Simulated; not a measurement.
Timings for C3H3ClO2Zn: HF and r²SCAN

C3H3ClO2Zn has 10 atoms, and is taken here as neutral and with spin multiplicity 1. A run at the r²SCAN-D4/def2-SVP level (134 basis functions) needed 4.2 s, on 2 threads of an Arm Neoverse V2. Every run below took under ten seconds.

Neighbour distances include: Zn–Cl 2.24 Å, Zn–O 2.05 Å, Zn–C 2.21 Å, C–O 1.17 to 1.26 Å. Single points, run with an electronic-structure code. Each one ran with 2 threads of an Arm Neoverse V2.

Method     Basis                     Energy (hartree)  HOMO–LUMO gap (eV)  Wall time  Notes
r²SCAN-D4  def2-SVP (134 functions)  −2505.12990       0.81                4.2 s      no search from other starts
HF         STO-3G (55 functions)     −2473.16627       –                   3.6 s

No ratio is drawn from the two times, since the runs differ in settings.

The r²SCAN-D4/def2-SVP run was launched with:
    dft run input.yaml --threads 2 --pin off --max-ram 6090MiB --events-out events.jsonl --progress --plain --runs-dir runs

Times are wall-clock times, each measured once on a host shared with other jobs, which makes it rough. The program was a development build of December 2026, and later builds may differ in speed. Unless noted, its times include a search for a lower state from other starts. The results hold for the settings shown, and need not be converged.
